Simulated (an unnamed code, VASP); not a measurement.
# Timings for LaGa3N4: PBE, HSE06 and more

The system is a crystal of composition LaGa3N4. A run at the HSE06 level (8 atoms, 6×6×2 k mesh) finished in 93 s in the unnamed code, on 4 threads of an Arm Neoverse V2.

Cell: 8 atoms, space group P3m1, edges of 3.333, 3.333 and 11.229 Å, angles of 90°, 90° and 120°, 13.50 Å³ per atom. Single points with forces, stress, bands on a path and fields on a grid, run with the unnamed code. Settings: no spin polarisation. Hardware for each run: 4 threads of an Arm Neoverse V2.

| Method | Basis | k mesh | Gap (eV) | Pressure (GPa) | Largest force (eV/Å) | Wall time |
| --- | --- | --- | --- | --- | --- | --- |
| PBE | PAW, 420 eV | 12×12×2 | 0.82 | 4.1 | 0.197 | 9.7 s |
| r²SCAN | PAW, 500 eV | 12×12×2 | 1.15 | 0.0 | 0.000 | 16 s |
| HSE06 | PAW, 420 eV | 6×6×2 | 1.81 | −0.3 | 0.365 | 93 s |
| PBE0 | PAW, 420 eV | 6×6×2 | 2.48 | −0.4 | 0.368 | 99 s |

No ratio to PBE is drawn for r²SCAN, HSE06 or PBE0, since the runs differ in settings.

Starting cell: 8 atoms, space group P3m1, edges of 3.371, 3.371 and 11.312 Å, angles of 90°, 90° and 120°, 13.91 Å³ per atom. Relaxation of cell and atoms, computed with VASP 6.6.1. Settings: plane waves to 660 eV with PAW (Ga_d, La, N); a 12×12×2 k mesh; no spin polarisation; r²SCAN. Result: relaxed volume 13.55 Å³/atom, gap 1.15 eV.

r²SCAN includes a first relaxation with PBE.

The HSE06 run was launched with `dft run input.yaml --threads 4 --pin off --max-ram 6451MiB --backend cpu --events-out ev --progress --plain --runs-dir out`.

Times are wall-clock times, each measured once on a host shared with other jobs, which makes it rough. The times of the unnamed code are those of a development build of December 2026. Gaps are read on the k mesh, which can miss the band edges. Results belong to these settings; their convergence is not shown here.
